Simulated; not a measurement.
The cost of calculations on C3H5GeNO

C3H5GeNO (SMILES [GeH3][c]1cnco1) has 11 atoms, and is taken here as neutral and with spin multiplicity 1. A run at the CCSD(T)/def2-SVP level (127 basis functions) took 14 s, on 2 threads of an Intel Xeon 6975P-C (Granite Rapids). Every run below took under a minute.

Neighbour distances include: Ge–C 1.94 Å, C–O 1.36 to 1.38 Å, C–N 1.30 to 1.39 Å, C–C 1.38 Å. Single points, computed with an electronic-structure code. Each run used 2 threads of an Intel Xeon 6975P-C (Granite Rapids).

Method   Basis                       Energy (hartree)  Correlation energy (hartree)  Wall time  Notes
MP2      def2-TZVPP (273 functions)  −2322.41334       −1.16252                      9.9 s      14 frozen orbitals
CCSD(T)  def2-SVP (127 functions)    −2321.73476       −1.03127                      14 s       14 frozen orbitals

No ratio is drawn from the two times, since the runs differ in settings.

Another geometry was used too. Neighbour distances include: Ge–C 1.93 Å, C–O 1.33 to 1.36 Å, C–N 1.29 to 1.36 Å, C–C 1.37 Å. Single point, run with an electronic-structure code. Settings: def2-SVP (127 functions); no search from other starts. r²SCAN-D4 took 1.9 s on 2 threads of an Intel Xeon 6975P-C (Granite Rapids). Result: energy −2323.68806 hartree, HOMO–LUMO gap 5.23 eV.

The CCSD(T)/def2-SVP run was launched with:
    dft run input.yaml --threads 2 --pin off --max-ram 5220MiB --events-out events.jsonl --progress --plain --runs-dir runs

Each time is the wall time of a single run on a host shared with other jobs, which makes it rough. The program was a development build of December 2026, and later builds may differ in speed. Unless noted, its times include a search for a lower state from other starts. The results hold for the settings shown, and need not be converged.
